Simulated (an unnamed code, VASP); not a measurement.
What PBE and G₀W₀@PBE cost for BeTe

The system is a crystal of composition BeTe. A run at the G₀W₀@PBE level (2 atoms, 3×3×3 k mesh) took 2.6 min in VASP, with 1 MPI rank on an Intel Xeon 6975P-C (Granite Rapids).

Cell: 2 atoms, space group Cmmm, edges of 5.119, 5.119 and 3.569 Å, angles of 90°, 90° and 139.1°, 30.60 Å³ per atom. Single points, computed with VASP 6.6.1. Settings: no spin polarisation.

Method    Basis                       k mesh  Gap (eV)  Pressure (GPa)  Wall time  Hardware                                                 Notes
PBE       PAW (Be, Te), 520 eV        8×8×8   none      0.1             31 s       1 MPI rank, Intel Xeon 6975P-C (Granite Rapids)          also forces, stress and fields on a grid
HSE06     PAW (Be, Te), 520 eV        4×4×4   none      −0.8            14 min     1 MPI rank, Intel Xeon Platinum 8488C (Sapphire Rapids)  also forces and stress
G₀W₀@PBE  PAW (Be_GW, Te_GW), 450 eV  3×3×3   1.54      –               2.6 min    1 MPI rank, Intel Xeon 6975P-C (Granite Rapids)          104 bands; screening to 250 eV; PRECFOCK = Fast

No ratio to PBE is drawn for HSE06 or G₀W₀@PBE, since the runs differ in hardware or settings. The 1.54 eV of G₀W₀@PBE is a quasiparticle gap; its starting point has 0.60 eV. The time of HSE06 includes a first step with PBE, which took 19 s. Of the 2.6 min for G₀W₀@PBE, the GW step itself took 2.0 min.

The cell is the same as above. Single points with forces and stress, run with the unnamed code. Settings: no spin polarisation.

Method   Basis              k mesh  Gap (eV)  Pressure (GPa)
PBE      all-electron LAPW  5×5×5   none      −0.5
r²SCAN0  PAW, 500 eV        4×4×4   none      −0.1

The starting cell is the same as above. Relaxation of cell and atoms, run with VASP 6.6.1. Settings: plane waves to 600 eV with PAW (Be, Te); an 8×8×8 k mesh; no spin polarisation. r²SCAN took 45 min with 1 MPI rank on an AMD EPYC 7R13 (Zen 3). Result: relaxed volume 27.56 Å³/atom, no gap.

The starting cell is the same as at the start above. Relaxation of cell and atoms, computed with the unnamed code. Further output: fields on a grid. Settings: plane waves to 420 eV with PAW; a 4×4×4 k mesh; no spin polarisation; HSE06. Result: relaxed volume 27.95 Å³/atom, no gap.

Each step of the G₀W₀@PBE run was launched with:
    mpirun -np 1 vasp_std > vasp.out

Each time is the wall time of a single run on a shared host, where other jobs can slow it. Gaps are read on the k mesh, which can miss the band edges. The 4×4×4 mesh is coarse, and a denser one would cost more. Results belong to these settings; their convergence is not shown here.
